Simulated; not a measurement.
# The cost of calculations on GaSi2H2OCl

GaSi2H2OCl has 7 atoms, and is taken here as neutral and with spin multiplicity 1. A run at the r²SCAN-D4/def2-SVP level (110 basis functions) took 1.4 s, on 2 threads of an Intel Xeon 6975P-C (Granite Rapids). Every run below took under ten seconds.

Neighbour distances include: Ga–Cl 2.34 Å, Ga–Si 2.70 Å, Si–Cl 2.53 Å, Si–Si 2.33 Å. Single points, run with an electronic-structure code. Hardware for each run: 2 threads of an Intel Xeon 6975P-C (Granite Rapids).
- r²SCAN-D4 (def2-SVP, 110 functions; no search from other starts): 1.4 s; energy −3039.72774 hartree, HOMO–LUMO gap 2.57 eV
- HF (STO-3G, 52 functions): 1.3 s; energy −3001.57810 hartree

No cost ratio is given, since the runs differ in settings.

The r²SCAN-D4/def2-SVP run was launched with `dft run input.yaml --threads 2 --pin off --max-ram 4350MiB --events-out events.jsonl --progress --plain --runs-dir runs`.

Times are wall-clock times, each measured once on a host shared with other jobs, which makes it rough. The times of the program are those of a development build of December 2026. Unless noted, its times include a search for a lower state from other starts. Results belong to these settings; their convergence is not shown here.
